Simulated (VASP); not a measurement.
# Timings for Cs2NaCuF6: PBE, r²SCAN and more

The system is a crystal of composition Cs2NaCuF6. A run at the r²SCAN level (10 atoms, 4×4×4 k mesh) finished in 2.8 min in VASP, with 1 MPI rank on an Intel Xeon 6975P-C (Granite Rapids). Every run below took under five minutes.

Cell: 10 atoms, space group Fm-3m, edges of 6.144 Å, angles of 60°, 16.40 Å³ per atom. Single points with forces and stress, run with VASP 6.6.1. Settings: plane waves to 520 eV with PAW (Cs_sv, Cu, F, Na_pv); a 4×4×4 k mesh; no spin polarisation. Hardware for each run: 1 MPI rank on an Intel Xeon 6975P-C (Granite Rapids).

| Method | Gap (eV) | Pressure (GPa) | Largest force (eV/Å) | Wall time |
| --- | --- | --- | --- | --- |
| PBE | none | 5.7 | 1.413 | 46 s |
| revPBE | none | 8.4 | 1.551 | 50 s |
| r²SCAN | none | 2.5 | 1.107 | 2.8 min |

On like hardware and at like settings, r²SCAN took about 3.4 times as long as revPBE. The forces show that the atoms are well away from equilibrium. The time of r²SCAN includes a first step with PBE, which took 37 s.

Each step of the r²SCAN run was launched with `mpirun -np 1 vasp_std > vasp.out`.

Each time is the wall time of a single run on a shared host, where other jobs can slow it. Results belong to these settings; their convergence is not shown here.
